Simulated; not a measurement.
# The cost of calculations on CoSiH2

CoSiH2 has 4 atoms, and is taken here as neutral and with spin multiplicity 6, which need not be its ground state. A run at the CCSDT(Q)/def2-SVP level (59 basis functions) finished in 5.4 min, on 1 thread of an Arm Neoverse V1.

Neighbour distances: Co–Si 2.26 Å, Si–H 1.50 Å. Single points, run with an electronic-structure code. Each one ran with 1 thread of an Arm Neoverse V1.

| Method | Basis | Energy (hartree) | Correlation energy (hartree) | Wall time | Notes |
| --- | --- | --- | --- | --- | --- |
| PBE | def2-SVP (59 functions) | −1672.64662 | – | 25 s | unrestricted |
| revPBE | def2-SVP (59 functions) | −1672.88643 | – | 25 s | unrestricted |
| r²SCAN | def2-SVP (59 functions) | −1673.01255 | – | 19 s | unrestricted |
| HF | def2-SVP (59 functions) | −1671.14705 | – | 7.0 s | unrestricted |
| B3LYP | def2-SVP (59 functions) | −1673.10789 | – | 12 s | unrestricted |
| PBE0 | def2-SVP (59 functions) | −1672.70100 | – | 9.5 s | unrestricted |
| ωB97M-V | def2-SVP (59 functions) | −1672.93776 | – | 55 s | unrestricted |
| B2PLYP | def2-SVP (59 functions) | −1672.60469 | – | 26 s | 14 frozen orbitals; unrestricted |
| MP2 | 6-31G (46 functions) | −1671.32377 | −0.14418 | 11 s | 14 frozen orbitals; restricted open-shell |
| RPA@PBE | def2-SVP (59 functions) | −1671.54198 | −0.47078 | 25 s | 14 frozen orbitals; unrestricted |
| MRCISD+Q(13,11) | def2-SVP (59 functions) | −1671.40048 | – | 78 s | frozen core; restricted open-shell |
| CCSD(T) | def2-SVP (59 functions) | −1671.41012 | −0.26307 | 2.0 min | 14 frozen orbitals; unrestricted |
| CCSDT(Q) | def2-SVP (59 functions) | −1671.41124 | −0.26419 | 5.4 min | 14 frozen orbitals; unrestricted |

No ratio to PBE/def2-SVP is drawn for the higher levels, because of different settings or searches for a lower state. CCSDT(Q)/def2-SVP lies 1.12 millihartree below CCSD(T)/def2-SVP.

The CCSDT(Q)/def2-SVP run was launched with `dft run in.yaml --threads 1 --pin off --events-out ev --progress --plain --max-ram 2393MiB`.

Times are wall-clock times, each measured once on a host shared with other jobs, which makes it rough. The times of the program are those of a development build of December 2026. Unless noted, its times include a search for a lower state from other starts. Results belong to these settings; their convergence is not shown here.
